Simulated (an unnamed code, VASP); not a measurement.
# What r²SCAN cost for H3OBr

The system is a crystal of composition H3OBr. A relaxation of cell and atoms at the r²SCAN+rVV10 level (10 atoms, 8×8×8 k mesh) needed 87 s in the unnamed code, on 4 threads of an Arm Neoverse V1.

Starting cell: 10 atoms, space group Imma, edges of 7.057 Å, angles of 147.9°, 47.5° and 146°, 10.41 Å³ per atom. Relaxation of cell and atoms, computed with the unnamed code. Further output: fields on a grid. Settings: plane waves to 500 eV with PAW; an 8×8×8 k mesh; no spin polarisation. r²SCAN+rVV10 took 87 s on 4 threads of an Arm Neoverse V1. Result: relaxed volume 9.84 Å³/atom, gap 0.17 eV.

The cell is the same as at the start above. Single point with forces and stress, run with VASP 6.6.1. Settings: plane waves to 600 eV with PAW (Br, H, O); a 6×6×6 k mesh; no spin polarisation; PBEsol. Result: no gap, pressure 0.0 GPa, largest force 0.019 eV/Å.

The r²SCAN+rVV10 run was launched with `dft run input.yaml --threads 4 --pin off --max-ram 4608MiB --backend cpu --events-out ev --progress --plain --runs-dir out`.

Each time is the wall time of a single run on a host shared with other jobs, which makes it rough. The times of the unnamed code are those of a development build of December 2026. Gaps are read on the k mesh, which can miss the band edges. Results belong to these settings; their convergence is not shown here.
